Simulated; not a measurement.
# CH3FGa at 3 levels of theory: results, times and hardware

CH3FGa (SMILES F[CH2][GaH+]) has 6 atoms, and is taken here with a charge of +1 and with spin multiplicity 1. A run at the CCSD(T)/def2-TZVPP level (152 basis functions) needed 51 s, on 1 thread of an Arm Neoverse V1. Every run below took under a minute.

Neighbour distances: Ga–C 1.98 Å, C–F 1.37 Å, Ga–H 1.54 Å, C–H 1.10 Å. Single points, computed with an electronic-structure code. Each run used 1 thread of an Arm Neoverse V1.

| Method | Basis | Energy (hartree) | Correlation energy (hartree) | HOMO–LUMO gap (eV) | Wall time | Notes |
| --- | --- | --- | --- | --- | --- | --- |
| PBE0 | def2-TZVPD (158 functions) | −2063.94727 | – | 6.60 | 5.7 s | also forces |
| CCSD(T) | def2-TZVPP (152 functions) | −2062.71616 | −0.65218 | – | 51 s | 11 frozen orbitals |

No cost ratio is given, since the runs differ in settings.

Another geometry was used too. Neighbour distances: Ga–C 2.12 Å, C–F 1.36 Å, Ga–H 1.61 Å, C–H 1.10 Å. Single point, run with an electronic-structure code. Settings: def2-SVP (75 functions); no search from other starts. r²SCAN-D4 took 1.9 s on 1 thread of an Arm Neoverse V1. Result: energy −2063.84153 hartree.

The CCSD(T)/def2-TZVPP run was launched with `dft run input.yaml --threads 1 --pin off --max-ram 2610MiB --events-out events.jsonl --progress --plain --runs-dir runs`.

Times are wall-clock times, each measured once on a host shared with other jobs, which makes it rough. The times of the program are those of a development build of December 2026. Unless noted, its times include a search for a lower state from other starts. The results hold for the settings shown, and need not be converged.
